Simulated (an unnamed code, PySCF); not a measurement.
# Timings for C4H3F: r²SCAN and more

C4H3F (SMILES C[C]=C=[C+]F) has 8 atoms, and is taken here with a charge of +1 and with spin multiplicity 2.

Neighbour distances: C–F 1.24 Å, C–C 1.25 to 1.38 Å, C–H 1.10 Å. Single points, run with the unnamed code. Settings: unrestricted. Each run used 2 threads of an Intel Xeon 6975P-C (Granite Rapids).

| Method | Basis | Energy (hartree) | Wall time | Notes |
| --- | --- | --- | --- | --- |
| r²SCAN-D4 | def2-SVP (85 functions) | −253.26351 | 3.6 s | no search from other starts |
| HF | STO-3G (28 functions) | −248.99787 | 0.60 s |  |

No cost ratio is given, since the runs differ in settings. ⟨S²⟩ of the unrestricted determinant reaches 0.92, against 0.75 for a pure spin state.

Neighbour distances: C–F 1.24 Å, C–C 1.25 to 1.38 Å, C–H 1.10 Å. Single point, computed with PySCF 2.14.0 (with in-house routines). Settings: def2-TZVP (173 functions); unrestricted; density fitting; M06-2X. Result: energy −253.57275 hartree.

The r²SCAN-D4/def2-SVP run was launched with `dft run input.yaml --threads 2 --pin off --max-ram 4350MiB --events-out events.jsonl --progress --plain --runs-dir runs`.

Times are wall-clock times, each measured once on a host shared with other jobs, which makes it rough. The unnamed code was a development build of December 2026, and later builds may differ in speed. Unless noted, its times include a search for a lower state from other starts. The results hold for the settings shown, and need not be converged.
